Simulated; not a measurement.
# C5H6BN: results and run times by method

C5H6BN (SMILES BC(=C)C=CC#N) has 13 atoms, and is taken here as neutral and with spin multiplicity 1. A run at the r²SCAN-D4/def2-SVP level (128 basis functions) needed 1.4 s, on 2 threads of an Intel Xeon 6975P-C (Granite Rapids). Every run below took under ten seconds.

Neighbour distances include: C–N 1.15 Å, C–C 1.34 to 1.45 Å, B–C 1.58 Å, C–H 1.08 Å. Single points, computed with an electronic-structure code. Each one ran with 2 threads of an Intel Xeon 6975P-C (Granite Rapids).
- r²SCAN-D4 (def2-SVP, 128 functions; no search from other starts): 1.4 s; energy −273.28265 hartree, HOMO–LUMO gap 3.52 eV
- HF (STO-3G, 41 functions): 0.18 s; energy −268.51143 hartree

No ratio is drawn from the two times, since the runs differ in settings.

The r²SCAN-D4/def2-SVP run was launched with `dft run input.yaml --threads 2 --pin off --max-ram 5220MiB --events-out events.jsonl --progress --plain --runs-dir runs`.

Times are wall-clock times, each measured once on a host shared with other jobs, which makes it rough. The program was a development build of December 2026, and later builds may differ in speed. Unless noted, its times include a search for a lower state from other starts. Results belong to these settings; their convergence is not shown here.
